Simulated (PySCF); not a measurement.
# How long does PBE0 take for C3H8AgO?

C3H8AgO has 13 atoms, and is taken here with a charge of +1 and with spin multiplicity 1. A run at the PBE0-D3(BJ)/def2-TZVP level (212 basis functions) took 16 s in PySCF, on 1 thread of an Arm Neoverse V2. Every run below took under a minute.

Neighbour distances include: Ag–O 2.19 Å, C–O 1.45 Å, C–C 1.51 Å, O–H 0.97 Å. Single points, computed with PySCF 2.14.0 (with in-house routines). Settings: def2-TZVP (212 functions); density fitting; core potential. Each one ran with 1 thread of an Arm Neoverse V2.
- BLYP-D3(BJ): 25 s; energy −341.08121 hartree, HOMO–LUMO gap 2.72 eV
- OPBE: 25 s; energy −341.38723 hartree, HOMO–LUMO gap 3.16 eV
- M06-L: 39 s; energy −341.26406 hartree, HOMO–LUMO gap 3.91 eV
- LC-ωPBE: 26 s; energy −341.09637 hartree, HOMO–LUMO gap 10.57 eV
- PBE0-D3(BJ) (also fields on a grid): 16 s; energy −340.96010 hartree, HOMO–LUMO gap 5.39 eV

With matching settings and hardware, LC-ωPBE took about as long as BLYP-D3(BJ). No ratio to BLYP-D3(BJ) is drawn for M06-L or PBE0-D3(BJ), since the runs differ in settings.

Times are wall-clock times, each measured once on a shared host, where other jobs can slow it. Results belong to these settings; their convergence is not shown here.
